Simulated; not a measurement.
# LiLaTl2: results and run times by method

The system is a crystal of composition LiLaTl2. A relaxation of cell and atoms at the r²SCAN level (4 atoms, 10×10×10 k mesh) finished in 51 s, on 1 thread of an Arm Neoverse V1. Every run below took under a minute.

Starting cell: 4 atoms, space group Fm-3m, edges of 5.337 Å, angles of 60°, 26.87 Å³ per atom. Relaxations of cell and atoms, computed with an electronic-structure code. Settings: a 10×10×10 k mesh; no spin polarisation.

| Method | Basis | Relaxed volume (Å³/atom) | Gap (eV) | Wall time | Hardware |
| --- | --- | --- | --- | --- | --- |
| PBE | PAW, 420 eV | 27.48 | none | 22 s | 1 thread, Intel Xeon Platinum 8375C (Ice Lake) |
| r²SCAN | PAW, 500 eV | 26.99 | none | 51 s | 1 thread, Arm Neoverse V1 |

No cost ratio is given, since the runs differ in hardware and settings.

The r²SCAN run was launched with `dft run input.yaml --threads 1 --pin off --max-ram 2560MiB --backend cpu --events-out ev --progress --plain --runs-dir out`.

Times are wall-clock times, each measured once on a host shared with other jobs, which makes it rough. The program was a development build of December 2026, and later builds may differ in speed. Results belong to these settings; their convergence is not shown here.
